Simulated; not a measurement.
# The cost of calculations on VH4S4

VH4S4 has 9 atoms, and is taken here as neutral and with spin multiplicity 4, which need not be its ground state. A run at the PBE0-D4/def2-TZVPD level (268 basis functions) took 46 s, on 4 threads of an Intel Xeon 6975P-C (Granite Rapids).

Neighbour distances: V–S 2.32 Å, S–H 1.35 Å. Single points, computed with an electronic-structure code. Settings: def2-TZVPD (268 functions); unrestricted; no search from other starts. Each run used 4 threads of an Intel Xeon 6975P-C (Granite Rapids).

| Method | Energy (hartree) | Wall time | Notes |
| --- | --- | --- | --- |
| PBE-D4 | −2538.41812 | 7.0 s | started from an earlier run |
| r²SCAN-D4 | −2539.18171 | 15 s | started from an earlier run |
| PBE0-D4 | −2538.53356 | 46 s |  |

No ratio to PBE-D4 is drawn for r²SCAN-D4 or PBE0-D4, because of different settings or a start from an earlier run.

The PBE0-D4 run was launched with `dft run in.yaml --threads 4 --pin off --events-out ev --progress --plain --max-ram 8704MiB`.

Each time is the wall time of a single run on a host shared with other jobs, which makes it rough. The times of the program are those of a development build of December 2026. The results hold for the settings shown, and need not be converged.
